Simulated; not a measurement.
# The cost of calculations on C3H9BS

C3H9BS (SMILES BCCCS) has 14 atoms, and is taken here as neutral and with spin multiplicity 1. A run at the CCSD(T)/def2-SVP level (119 basis functions) took 5.1 s, on 2 threads of an Intel Xeon 6975P-C (Granite Rapids). Every run below took under ten seconds.

Neighbour distances include: C–S 1.83 Å, C–C 1.52 to 1.53 Å, B–C 1.55 Å, S–H 1.35 Å. Single points, run with an electronic-structure code. Each run used 2 threads of an Intel Xeon 6975P-C (Granite Rapids).

| Method | Basis | Energy (hartree) | Correlation energy (hartree) | Wall time | Notes |
| --- | --- | --- | --- | --- | --- |
| MP2 | def2-TZVPP (292 functions) | −541.90581 | −0.80547 | 5.4 s | 9 frozen orbitals |
| CCSD(T) | def2-SVP (119 functions) | −541.54744 | −0.74096 | 5.1 s | 9 frozen orbitals |

No cost ratio is given, since the runs differ in settings.

Another geometry was used too. Neighbour distances include: C–S 1.83 Å, C–C 1.52 to 1.53 Å, B–C 1.57 Å, S–H 1.33 Å. Single point, computed with an electronic-structure code. Settings: def2-SVP (119 functions); no search from other starts. r²SCAN-D4 took 1.0 s on 2 threads of an Intel Xeon 6975P-C (Granite Rapids). Result: energy −542.39082 hartree, HOMO–LUMO gap 3.54 eV.

The CCSD(T)/def2-SVP run was launched with `dft run input.yaml --threads 2 --pin off --max-ram 5220MiB --events-out events.jsonl --progress --plain --runs-dir runs`.

Each time is the wall time of a single run on a shared host, where other jobs can slow it. The program was a development build of December 2026, and later builds may differ in speed. Unless noted, its times include a search for a lower state from other starts. Results belong to these settings; their convergence is not shown here.
